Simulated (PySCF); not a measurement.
# C6H5FO2 at 2 levels of theory: results, times and hardware

C6H5FO2 (SMILES Cc1cc(F)oc(=O)c1) has 14 atoms, and is taken here as neutral and with spin multiplicity 1. An NMR calculation at the PBE0/pcSseg-1 level (178 basis functions) took 17 s in PySCF, on 1 thread of an Arm Neoverse V2. Every run below took under a minute.

Neighbour distances: C–F 1.33 Å, C–O 1.20 to 1.41 Å, C–C 1.35 to 1.49 Å, C–H 1.07 to 1.09 Å. NMR calculations, computed with PySCF 2.14.0 (with in-house routines). Settings: density fitting. Hardware for each run: 1 thread of an Arm Neoverse V2.
- B97-2 (3-21G, 91 functions): 5.6 s; mean C shielding 104.2 ppm, mean H shielding 29.72 ppm, HOMO–LUMO gap 5.17 eV
- PBE0 (pcSseg-1, 178 functions; continuum solvent, benzene): 17 s; mean C shielding 64.9 ppm, mean H shielding 27.93 ppm, HOMO–LUMO gap 5.42 eV

No ratio is drawn from the two times, since the runs differ in settings.

Times are wall-clock times, each measured once on a shared host, where other jobs can slow it. The results hold for the settings shown, and need not be converged.
